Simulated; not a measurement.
# FeAg2SnS4: results and run times by method

The system is a crystal of composition FeAg2SnS4. A run at the r²SCAN level (16 atoms, 3×6×6 k mesh) finished in 3.3 min, on 2 threads of an Intel Xeon Platinum 8375C (Ice Lake). Every run below took under five minutes.

Cell: 16 atoms, space group I-42m, edges of 13.639, 6.819 and 6.819 Å, angles of 130.2°, 130.2° and 73.1°, 22.57 Å³ per atom. Single points with forces and stress, computed with an electronic-structure code. Settings: a 3×6×6 k mesh; no spin polarisation.
- PBE (plane waves to 420 eV with PAW (an earlier set)): 52 s on 2 threads of an AMD EPYC 9R45 (Zen 5); no gap, pressure 0.3 GPa, largest force 2.158 eV/Å
- r²SCAN (plane waves to 500 eV with PAW (an earlier set)): 3.3 min on 2 threads of an Intel Xeon Platinum 8375C (Ice Lake); no gap, pressure −1.3 GPa, largest force 2.241 eV/Å

No cost ratio is given, since the runs differ in hardware and settings. The forces show that the atoms are well away from equilibrium.

The r²SCAN run was launched with `dft run input.yaml --threads 2 --pin off --max-ram 5632MiB --backend cpu --events-out ev --progress --plain --runs-dir out`.

Times are wall-clock times, each measured once on a host shared with other jobs, which makes it rough. The program was a development build of December 2026, and later builds may differ in speed. Results belong to these settings; their convergence is not shown here.
